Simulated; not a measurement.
# BSiNH4F at 2 levels of theory: results, times and hardware

BSiNH4F has 8 atoms, and is taken here as neutral and with spin multiplicity 2. A run at the r²SCAN-D4/def2-SVP level (80 basis functions) took 4.8 s, on 1 thread of an Arm Neoverse V1. Every run below took under ten seconds.

Neighbour distances include: Si–F 1.63 Å, Si–N 1.71 Å, B–Si 2.12 Å, B–N 1.48 Å. Single points, computed with an electronic-structure code. Settings: unrestricted. Each run used 1 thread of an Arm Neoverse V1.
- r²SCAN-D4 (def2-SVP, 80 functions; no search from other starts): 4.8 s; energy −471.01121 hartree
- HF (STO-3G, 28 functions): 0.20 s; energy −464.05204 hartree

No ratio is drawn from the two times, since the runs differ in settings.

The r²SCAN-D4/def2-SVP run was launched with `dft run input.yaml --threads 1 --pin off --max-ram 2610MiB --events-out events.jsonl --progress --plain --runs-dir runs`.

Each time is the wall time of a single run on a host shared with other jobs, which makes it rough. The times of the program are those of a development build of December 2026. Unless noted, its times include a search for a lower state from other starts. Results belong to these settings; their convergence is not shown here.
